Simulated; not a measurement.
How long does r²SCAN take for EuAgBi?

The system is a crystal of composition EuAgBi. A relaxation of cell and atoms at the r²SCAN level (6 atoms, 9×9×4 k mesh) needed 98 s, on 8 threads of an Arm Neoverse V1. Every run below took under five minutes.

Starting cell: 6 atoms, space group P6_3/mmc, edges of 4.893, 4.893 and 8.166 Å, angles of 90°, 90° and 120°, 28.22 Å³ per atom. Relaxations of cell and atoms, run with an electronic-structure code. Further output: populations. Settings: a 9×9×4 k mesh; spin-polarised. Each one ran with 8 threads of an Arm Neoverse V1.

Method  Basis        Relaxed volume (Å³/atom)  Gap (eV)  Net moment (μB)  Wall time  Notes
PBE     PAW, 420 eV  28.85                     none      13.99            49 s
PBEsol  PAW, 420 eV  26.69                     none      13.97            62 s       also fields on a grid
r²SCAN  PAW, 500 eV  28.63                     none      14.01            98 s       also fields on a grid

No ratio to PBE is drawn for r²SCAN, since the runs differ in settings.

The r²SCAN run was launched with:
    dft run input.yaml --threads 8 --pin off --max-ram 14336MiB --backend cpu --events-out ev --progress --plain --runs-dir out

Each time is the wall time of a single run on a host shared with other jobs, which makes it rough. The times of the program are those of a development build of December 2026. Some runs may not have reached the lowest state. Results belong to these settings; their convergence is not shown here.
